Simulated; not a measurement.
Ga5Sb5: results and run times by method

The system is an interface cell of composition Ga5Sb5. A relaxation of the atoms and part of the cell at the r²SCAN level (10 atoms, 9×9×2 k mesh) finished in 40 s, on 4 threads of an AMD EPYC 9R45 (Zen 5). Every run below took under a minute.

Starting cell: 10 atoms, edges of 4.337, 4.337 and 17.705 Å, angles of 90°, 90° and 120°. Relaxation of the atoms and part of the cell, run with an electronic-structure code. Further output: fields on a grid. Settings: plane waves to 500 eV with PAW (an earlier set); a 9×9×2 k mesh; no spin polarisation. r²SCAN took 40 s on 4 threads of an AMD EPYC 9R45 (Zen 5). Result: gap 0.39 eV.

Another structure of this composition, at the start: 10 atoms, edges of 4.394, 4.394 and 17.939 Å, angles of 90°, 90° and 120°. Relaxation of the atoms and part of the cell, computed with an electronic-structure code. Further output: fields on a grid. Settings: plane waves to 420 eV with PAW (an earlier set); a 9×9×2 k mesh; no spin polarisation. PBE took 47 s on 4 threads of an Intel Xeon Platinum 8488C (Sapphire Rapids). Result: no gap.

The r²SCAN run was launched with:
    dft run input.yaml --threads 4 --pin off --max-ram 10240MiB --backend cpu --events-out ev --progress --plain --runs-dir out

Each time is the wall time of a single run on a host shared with other jobs, which makes it rough. The program was a development build of December 2026, and later builds may differ in speed. Gaps lie between the cell's highest filled and lowest empty level on the k mesh. The results hold for the settings shown, and need not be converged.
